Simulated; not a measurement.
Timings for Ge3N3: PBE, CCSD(T) and more

Ge3N3 has 6 atoms, and is taken here as neutral and with spin multiplicity 2. A run at the CCSD(T)/def2-SVP level (138 basis functions) took 2.4 min, on 4 threads of an Arm Neoverse V1, building on an earlier run. Every run below took under five minutes.

Neighbour distances: Ge–N 1.73 to 2.04 Å, N–N 1.32 Å. Single points, run with an electronic-structure code. Settings: unrestricted; no search from other starts; started from an earlier run. Hardware for each run: 4 threads of an Arm Neoverse V1.

Method     Basis                      Energy (hartree)  Correlation energy (hartree)  Dipole (D)  Wall time  Notes
LDA        def2-TZVP (237 functions)  −6384.55465       –                             –           3.7 s
PBE-D4     def2-TZVP (237 functions)  −6394.19787       –                             3.87        8.0 s      also forces
r²SCAN-D4  def2-TZVP (237 functions)  −6395.17765       –                             –           19 s
HF         def2-TZVP (237 functions)  −6389.41999       –                             –           34 s
BHLYP-D4   def2-TZVP (237 functions)  −6395.12262       –                             –           24 s
PBE0-D4    def2-TZVP (237 functions)  −6394.31759       –                             –           24 s
MP2        def2-TZVP (237 functions)  −6390.71853       −1.29846                      –           21 s       30 frozen orbitals
CCSD(T)    def2-SVP (138 functions)   −6389.58887       −1.16749                      –           2.4 min    30 frozen orbitals

No ratio to PBE-D4/def2-TZVP is drawn for the higher levels, since the runs differ in settings. ⟨S²⟩ of the unrestricted determinant reaches 0.90, against 0.75 for a pure spin state.

The CCSD(T)/def2-SVP run was launched with:
    dft run in.yaml --threads 4 --pin off --events-out ev --progress --plain --max-ram 4787MiB

Times are wall-clock times, each measured once on a host shared with other jobs, which makes it rough. The program was a development build of December 2026, and later builds may differ in speed. Results belong to these settings; their convergence is not shown here.
